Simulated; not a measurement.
# Timings for Lu2La4O9: PBE, HSE06 and more

The system is a crystal of composition Lu2La4O9. A run at the HSE06 level (15 atoms, 4×4×2 k mesh) needed 2.8 min, on one NVIDIA H100 GPU and 2 threads of an AMD EPYC 7R13 (Zen 3). Every run below took under five minutes.

Cell: 15 atoms, space group Cm, edges of 7.524, 7.524 and 8.985 Å, angles of 100.3°, 100.3° and 27.8°, 15.54 Å³ per atom. Single points with forces, stress and bands on a path, run with an electronic-structure code. Settings: no spin polarisation. Each one ran with one NVIDIA H100 GPU and 2 threads of an AMD EPYC 7R13 (Zen 3).
- PBE (plane waves to 420 eV with PAW; 8×8×4 mesh): 9.4 s; gap 3.23 eV, pressure 2.0 GPa, largest force 0.125 eV/Å
- r²SCAN (plane waves to 500 eV with PAW; 8×8×4 mesh): 12 s; gap 3.64 eV, pressure 0.0 GPa, largest force 0.003 eV/Å
- HSE06 (plane waves to 420 eV with PAW; 4×4×2 mesh): 2.8 min; gap 4.71 eV, pressure −0.4 GPa, largest force 0.204 eV/Å
- PBE0 (plane waves to 420 eV with PAW; 4×4×2 mesh): 2.6 min; gap 5.46 eV, pressure −0.3 GPa, largest force 0.201 eV/Å

No ratio to PBE is drawn for r²SCAN, HSE06 or PBE0, since the runs differ in settings.

Starting cell: 15 atoms, space group Cm, edges of 7.573, 7.573 and 9.020 Å, angles of 100.5°, 100.5° and 27.8°, 15.79 Å³ per atom. Relaxation of cell and atoms, computed with an electronic-structure code. Further output: fields on a grid. Settings: plane waves to 500 eV with PAW; a 6×6×4 k mesh; no spin polarisation. r²SCAN took 37 s on one NVIDIA H100 GPU and 2 threads of an AMD EPYC 7R13 (Zen 3). Result: relaxed volume 15.54 Å³/atom, gap 3.65 eV.

Times are wall-clock times, each measured once on a host shared with other jobs, which makes it rough. Other jobs may have used the GPU too. The program was a development build of December 2026, and later builds may differ in speed. Gaps are read on the k mesh, which can miss the band edges. Results belong to these settings; their convergence is not shown here.
